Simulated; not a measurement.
# C3H3B: results and run times by method

C3H3B (SMILES [B+]=C=[C]C) has 7 atoms, and is taken here with a charge of +1 and with spin multiplicity 2. A run at the r²SCAN-D4/def2-SVP level (71 basis functions) needed 6.3 s, on 1 thread of an AMD EPYC (Zen 3). Every run below took under ten seconds.

Neighbour distances: C–C 1.24 to 1.38 Å, B–C 1.40 Å, C–H 1.10 Å. Single points, computed with an electronic-structure code. Settings: unrestricted. Each run used 1 thread of an AMD EPYC (Zen 3).

| Method | Basis | Energy (hartree) | Wall time | Notes |
| --- | --- | --- | --- | --- |
| r²SCAN-D4 | def2-SVP (71 functions) | −140.30986 | 6.3 s | no search from other starts |
| HF | STO-3G (23 functions) | −137.93383 | 0.54 s |  |

No cost ratio is given, since the runs differ in settings. ⟨S²⟩ of the unrestricted determinant reaches 1.21, against 0.75 for a pure spin state.

The r²SCAN-D4/def2-SVP run was launched with `dft run input.yaml --threads 1 --pin off --max-ram 2610MiB --events-out events.jsonl --progress --plain --runs-dir runs`.

Times are wall-clock times, each measured once on a host shared with other jobs, which makes it rough. The times of the program are those of a development build of December 2026. Unless noted, its times include a search for a lower state from other starts. The results hold for the settings shown, and need not be converged.
